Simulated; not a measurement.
C2Ge3: results and run times by method

C2Ge3 has 5 atoms, and is taken here as neutral and with spin multiplicity 1. A run at the CCSD(T)/def2-TZVPP level (206 basis functions) took 2.0 min, on 4 threads of an Intel Xeon at 2.7 GHz, building on an earlier run. Every run below took under five minutes.

Neighbour distances: Ge–Ge 2.64 to 2.95 Å, Ge–C 1.83 to 2.14 Å, C–C 1.36 Å. Single points, computed with an electronic-structure code. Settings: no search from other starts; started from an earlier run. Hardware for each run: 4 threads of an Intel Xeon at 2.7 GHz.

Method     Basis                       Energy (hartree)  Correlation energy (hartree)  HOMO–LUMO gap (eV)  Dipole (D)  Wall time  Notes
PBE-D4     def2-TZVP (206 functions)   −6306.16011       –                             1.03                –           2.7 s
B97M-V     def2-TZVP (206 functions)   −6305.99607       –                             1.19                –           6.5 s
r²SCAN-D4  def2-TZVP (206 functions)   −6307.10074       –                             1.25                1.23        5.5 s      also forces
HF         def2-TZVP (206 functions)   −6301.74713       –                             6.60                –           4.4 s
B3LYP-D4   6-31G (99 functions)        −6306.21860       –                             2.02                –           2.4 s
PBE0-D4    def2-TZVP (206 functions)   −6306.29708       –                             2.47                –           7.0 s
MP2        def2-TZVP (206 functions)   −6302.76562       −1.01841                      –                   –           7.0 s      29 frozen orbitals
RPA@PBE    def2-TZVP (206 functions)   −6303.15325       −1.49468                      –                   –           4.9 s      29 frozen orbitals
CCSD(T)    def2-TZVPP (206 functions)  −6302.79936       −1.05215                      –                   –           2.0 min    29 frozen orbitals

No ratio to PBE-D4/def2-TZVP is drawn for the higher levels, because of different settings or a start from an earlier run.

The CCSD(T)/def2-TZVPP run was launched with:
    dft run in.yaml --threads 4 --pin off --events-out ev --progress --plain --max-ram 8704MiB

Times are wall-clock times, each measured once on a host shared with other jobs, which makes it rough. The program was a development build of December 2026, and later builds may differ in speed. Results belong to these settings; their convergence is not shown here.
